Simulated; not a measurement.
# The cost of calculations on GaSiPHF

GaSiPHF has 5 atoms, and is taken here as neutral and with spin multiplicity 1. A run at the r²SCAN-D4/def2-SVP level (87 basis functions) took 1.5 s, on 2 threads of an Intel Xeon Platinum 8259CL (Cascade Lake).

Neighbour distances: Ga–Si 2.90 Å, Ga–F 1.85 Å, Si–P 2.12 Å, P–H 1.40 Å. Single points, computed with an electronic-structure code. Each one ran with 2 threads of an Intel Xeon Platinum 8259CL (Cascade Lake).

| Method | Basis | Energy (hartree) | HOMO–LUMO gap (eV) | Wall time | Notes |
| --- | --- | --- | --- | --- | --- |
| r²SCAN-D4 | def2-SVP (87 functions) | −2655.51022 | 2.39 | 1.5 s | no search from other starts |
| HF | STO-3G (42 functions) | −2621.84418 | – | 2.3 s |  |

No cost ratio is given, since the runs differ in settings.

The r²SCAN-D4/def2-SVP run was launched with `dft run input.yaml --threads 2 --pin off --max-ram 4350MiB --events-out events.jsonl --progress --plain --runs-dir runs`.

Each time is the wall time of a single run on a shared host, where other jobs can slow it. The times of the program are those of a development build of December 2026. Unless noted, its times include a search for a lower state from other starts. Results belong to these settings; their convergence is not shown here.
